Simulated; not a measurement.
# Ca3WO6 at 3 levels of theory: results, times and hardware

The system is a crystal of composition Ca3WO6. A run at the HSE06 level (20 atoms, 4×2×2 k mesh) finished in 3.2 min, on 6 threads of an AMD EPYC 9R14 (Zen 4). Every run below took under five minutes.

Cell: 20 atoms, space group P2_1/c, edges of 5.526, 5.817 and 9.691 Å, angles of 90°, 124.5° and 90°, 12.84 Å³ per atom. Single points with forces, stress, DOS, Bader charges, populations and fields on a grid, computed with an electronic-structure code. Settings: no spin polarisation. Each run used 6 threads of an AMD EPYC 9R14 (Zen 4).

| Method | Basis | k mesh | Gap (eV) | Pressure (GPa) | Largest force (eV/Å) | Wall time | Notes |
| --- | --- | --- | --- | --- | --- | --- | --- |
| r²SCAN | PAW (an earlier set), 500 eV | 4×4×4 | 3.64 | 0.0 | 0.011 | 59 s | also bands on a path |
| HSE06 | PAW (an earlier set), 420 eV | 4×2×2 | 4.71 | −0.8 | 0.318 | 3.2 min | also bands on a path |
| PBE0 | PAW (an earlier set), 420 eV | 4×2×2 | 5.48 | −0.9 | 0.313 | 1.8 min |  |

No ratio to r²SCAN is drawn for HSE06 or PBE0, since the runs differ in settings.

Starting cell: 20 atoms, space group P2_1/c, edges of 5.552, 5.810 and 9.728 Å, angles of 90°, 124.6° and 90°, 12.91 Å³ per atom. Relaxation of cell and atoms, computed with an electronic-structure code. Settings: plane waves to 500 eV with PAW (an earlier set); a 2×2×2 k mesh; no spin polarisation. r²SCAN took 25 s on 6 threads of an AMD EPYC 9R14 (Zen 4). Result: relaxed volume 12.84 Å³/atom, gap 3.63 eV.

The HSE06 run was launched with `dft run input.yaml --threads 6 --pin off --max-ram 14336MiB --backend cpu --events-out ev --progress --plain --runs-dir out`.

Each time is the wall time of a single run on a host shared with other jobs, which makes it rough. The program was a development build of December 2026, and later builds may differ in speed. Gaps are read on the k mesh, which can miss the band edges. The results hold for the settings shown, and need not be converged.
